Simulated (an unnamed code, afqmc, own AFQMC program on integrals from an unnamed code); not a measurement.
# WNH2 at 12 levels of theory: results, times and hardware

WNH2 has 4 atoms, and is taken here with a charge of +1 and with spin multiplicity 7, which need not be its ground state. A run at the CCSDT(Q)/def2-TZVPP level (115 basis functions) needed 54 s in the unnamed code, on one NVIDIA H100 GPU and 2 threads of an AMD EPYC 7R13 (Zen 3).

Neighbour distances: W–N 1.96 Å, N–H 1.01 Å. Single points, computed with the unnamed code. Settings: core potential.

| Method | Basis | Energy (hartree) | Correlation energy (hartree) | Wall time | Hardware | Notes |
| --- | --- | --- | --- | --- | --- | --- |
| PBE | def2-TZVPP (115 functions) | −122.57892 | – | 3.0 s | 1 × NVIDIA H100 + 2 threads, AMD EPYC 7R13 (Zen 3) | unrestricted |
| r²SCAN | def2-TZVPP (115 functions) | −122.63623 | – | 2.6 s | 1 × NVIDIA H100 + 2 threads, AMD EPYC 7R13 (Zen 3) | unrestricted; also forces |
| HF | def2-TZVPP (115 functions) | −121.73906 | – | 0.97 s | 1 thread, AMD EPYC 7R13 (Zen 3) | unrestricted |
| B3LYP | def2-TZVPP (115 functions) | −122.63429 | – | 2.2 s | 1 × NVIDIA H100 + 2 threads, AMD EPYC 7R13 (Zen 3) | unrestricted |
| PBE0 | def2-TZVPP (115 functions) | −122.55224 | – | 4.4 s | 1 × NVIDIA H100 + 2 threads, AMD EPYC 7R13 (Zen 3) | unrestricted; also forces |
| r²SCAN0 | def2-TZVPP (115 functions) | −122.58500 | – | 3.8 s | 1 × NVIDIA H100 + 2 threads, AMD EPYC 7R13 (Zen 3) | unrestricted |
| B2PLYP | def2-TZVPP (115 functions) | −122.37346 | – | 5.5 s | 1 × NVIDIA H100 + 2 threads, AMD EPYC 7R13 (Zen 3) | 5 frozen orbitals; unrestricted |
| MP2 | def2-SVP (56 functions) | −121.85004 | −0.19779 | 2.5 s | 1 thread, AMD EPYC 7R43 (Zen 3) | 5 frozen orbitals; restricted open-shell; also forces |
| RPA@PBE | def2-TZVPP (115 functions) | −122.19345 | −0.47630 | 6.5 s | 1 × NVIDIA H100 + 2 threads, AMD EPYC 7R13 (Zen 3) | 5 frozen orbitals; unrestricted |
| CCSD(T) | def2-TZVPP (115 functions) | −122.02260 | −0.28354 | 7.5 s | 1 × NVIDIA H100 + 2 threads, AMD EPYC 7R13 (Zen 3) | 5 frozen orbitals; unrestricted; also forces |
| CCSDT(Q) | def2-TZVPP (115 functions) | −122.02356 | −0.28449 | 54 s | 1 × NVIDIA H100 + 2 threads, AMD EPYC 7R13 (Zen 3) | 5 frozen orbitals; unrestricted |

No ratio to PBE/def2-TZVPP is drawn for the higher levels, because of different hardware or settings or searches for a lower state. CCSDT(Q)/def2-TZVPP lies 0.96 millihartree below CCSD(T)/def2-TZVPP.

Another geometry was used too. Neighbour distances: W–N 2.19 Å, N–H 1.02 Å. Single point, computed with afqmc (an in-house AFQMC program). Settings: def2-SVP (56 functions); unrestricted; 12 correlated electrons; integrals made beforehand; AFQMC/CISD (phaseless, with the CISD trial state; statistical error 0.10 millihartree). Result: energy −121.90687 hartree.

The CCSDT(Q)/def2-TZVPP run was launched with `dft run in.yaml --threads 2 --pin off --events-out ev --progress --plain --max-ram 24576MiB --backend cuda --devices 0, --max-vram 18GiB`.

Each time is the wall time of a single run on a host shared with other jobs, which makes it rough. Other jobs may have used the GPU too. The times of the unnamed code are those of a development build of December 2026. Unless noted, its times include a search for a lower state from other starts. Results belong to these settings; their convergence is not shown here.
